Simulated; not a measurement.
# What r²SCAN and CCSD(T) cost for BNO2

BNO2 (SMILES [N-]=[O+]B=O) has 4 atoms, and is taken here as neutral and with spin multiplicity 3, which need not be its ground state. A run at the CCSD(T)/def2-TZVPP level (124 basis functions) needed 29 s, on 1 thread of an Arm Neoverse V1. Every run below took under a minute.

Neighbour distances: N–O 1.32 Å, B–O 1.20 to 1.34 Å. Single point, run with an electronic-structure code. Settings: def2-TZVPP (124 functions); unrestricted. CCSD(T) (4 frozen orbitals) took 29 s on 1 thread of an Arm Neoverse V1. Result: energy −229.65375 hartree, correlation energy −0.71192 hartree.

Another geometry was used too. Neighbour distances: N–O 1.25 Å, B–O 1.20 to 1.28 Å. Single point, run with an electronic-structure code. Settings: def2-SVP (56 functions); unrestricted; no search from other starts. r²SCAN-D4 took 1.8 s on 1 thread of an Arm Neoverse V1. Result: energy −229.68296 hartree.

The CCSD(T)/def2-TZVPP run was launched with `dft run input.yaml --threads 1 --pin off --max-ram 2610MiB --events-out events.jsonl --progress --plain --runs-dir runs`.

Each time is the wall time of a single run on a shared host, where other jobs can slow it. The program was a development build of December 2026, and later builds may differ in speed. Unless noted, its times include a search for a lower state from other starts. Results belong to these settings; their convergence is not shown here.
